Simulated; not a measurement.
# Timings for CH10Ge2OSi: r²SCAN, CCSD(T) and more

CH10Ge2OSi (SMILES C[O][GeH2][SiH2][GeH3]) has 15 atoms, and is taken here as neutral and with spin multiplicity 1. A run at the CCSD(T)/def2-SVP level (160 basis functions) needed 2.1 min, on 2 threads of an Intel Xeon at 2.5 GHz (Skylake/Cascade Lake). Every run below took under five minutes.

Neighbour distances include: Ge–Si 2.38 to 2.40 Å, Ge–O 1.79 Å, C–O 1.41 Å, Ge–H 1.53 to 1.55 Å. Single points, run with an electronic-structure code. Each run used 2 threads of an Intel Xeon at 2.5 GHz (Skylake/Cascade Lake).
- MP2 (def2-TZVPP, 340 functions; 25 frozen orbitals): 45 s; energy −4559.34802 hartree, correlation energy −1.06696 hartree
- CCSD(T) (def2-SVP, 160 functions; 25 frozen orbitals): 2.1 min; energy −4558.49358 hartree, correlation energy −0.98339 hartree

No ratio is drawn from the two times, since the runs differ in settings.

Another geometry was used too. Neighbour distances include: Ge–Si 2.34 to 2.36 Å, Ge–O 1.77 Å, C–O 1.40 Å, Ge–H 1.50 to 1.53 Å. Single point, run with an electronic-structure code. Settings: def2-SVP (160 functions); no search from other starts. r²SCAN-D4 took 6.9 s on 2 threads of an Intel Xeon at 2.5 GHz (Skylake/Cascade Lake). Result: energy −4562.03270 hartree, HOMO–LUMO gap 4.99 eV.

The CCSD(T)/def2-SVP run was launched with `dft run input.yaml --threads 2 --pin off --max-ram 5220MiB --events-out events.jsonl --progress --plain --runs-dir runs`.

Times are wall-clock times, each measured once on a shared host, where other jobs can slow it. The times of the program are those of a development build of December 2026. Unless noted, its times include a search for a lower state from other starts. The results hold for the settings shown, and need not be converged.
